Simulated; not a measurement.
How long does CCSD(T) take for AlSiH3F?

AlSiH3F has 6 atoms, and is taken here as neutral and with spin multiplicity 2. A run at the CCSD(T)/def2-TZVPP level (157 basis functions) finished in 77 s, on 2 threads of an Intel Xeon at 2.5 GHz. Every run below took under five minutes.

Neighbour distances: Al–Si 2.37 Å, Al–F 1.65 Å, Si–H 1.48 Å, Al–H 1.58 Å. Single points, computed with an electronic-structure code. Settings: def2-TZVPP (157 functions); unrestricted. Each run used 2 threads of an Intel Xeon at 2.5 GHz.

Method     Energy (hartree)  Correlation energy (hartree)  Wall time  Notes
PBE-D4     −633.26905        –                             4.3 s
r²SCAN-D4  −633.55976        –                             8.0 s
B3LYP-D4   −633.70723        –                             6.5 s
PBE0-D4    −633.32134        –                             6.5 s
ωB97M-V    −633.57860        –                             16 s
CCSD(T)    −632.61701        −0.47987                      77 s       11 frozen orbitals

No ratio to PBE-D4 is drawn for the higher levels, because of different settings or searches for a lower state.

The CCSD(T) run was launched with:
    dft run in.yaml --threads 2 --pin off --events-out ev --progress --plain --max-ram 4352MiB

Each time is the wall time of a single run on a shared host, where other jobs can slow it. The times of the program are those of a development build of December 2026. Unless noted, its times include a search for a lower state from other starts. Results belong to these settings; their convergence is not shown here.
